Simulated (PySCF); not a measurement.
# What KT2 and B3LYP cost for C8H9BGeO2S

C8H9BGeO2S (SMILES OB(O)c1ccc2ccsc2[c]1[GeH3]) has 22 atoms, and is taken here as neutral and with spin multiplicity 1. A run at the B3LYP/def2-SVP level (249 basis functions) finished in 28 s in PySCF, on 1 thread of an AMD EPYC 7B13 (Zen 3).

Neighbour distances include: Ge–C 1.96 Å, C–S 1.73 to 1.74 Å, B–O 1.35 to 1.36 Å, C–C 1.35 to 1.43 Å. Single point, run with PySCF 2.14.0 (with in-house routines). Settings: def2-SVP (249 functions); density fitting. B3LYP took 28 s on 1 thread of an AMD EPYC 7B13 (Zen 3). Result: energy −2960.18907 hartree, HOMO–LUMO gap 4.81 eV, dipole 3.10 D.

The geometry is the same as above. NMR calculation, run with PySCF 2.14.0 (with in-house routines). Settings: 6-31G* (222 functions); density fitting. KT2 took 91 s on 1 thread of an AMD EPYC 7B13 (Zen 3). Result: mean C shielding 77.4 ppm, mean H shielding 26.85 ppm, HOMO–LUMO gap 3.54 eV.

Each time is the wall time of a single run on a shared host, where other jobs can slow it. Results belong to these settings; their convergence is not shown here.
